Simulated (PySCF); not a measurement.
# Timings for C7H10NP: CAM-B3LYP and PBE0

C7H10NP (SMILES CC(C)c1ncccp1) has 19 atoms, and is taken here as neutral and with spin multiplicity 1. An NMR calculation at the PBE0/pcSseg-1 level (210 basis functions) needed 59 s in PySCF, on 1 thread of an Arm Neoverse N1. Every run below took under five minutes.

Neighbour distances: C–P 1.74 to 1.76 Å, C–N 1.33 Å, C–C 1.39 to 1.53 Å, C–H 1.09 to 1.10 Å. NMR calculations, run with PySCF 2.14.0 (with in-house routines). Settings: pcSseg-1 (210 functions); density fitting. Each run used 1 thread of an Arm Neoverse N1.

| Method | Mean C shielding (ppm) | Mean H shielding (ppm) | HOMO–LUMO gap (eV) | Wall time | Notes |
| --- | --- | --- | --- | --- | --- |
| CAM-B3LYP | 69.5 | 27.63 | 7.65 | 81 s |  |
| PBE0 | 73.8 | 27.44 | 5.32 | 59 s | continuum solvent, methanol |

No cost ratio is given, since the runs differ in settings.

Each time is the wall time of a single run on a shared host, where other jobs can slow it. The results hold for the settings shown, and need not be converged.
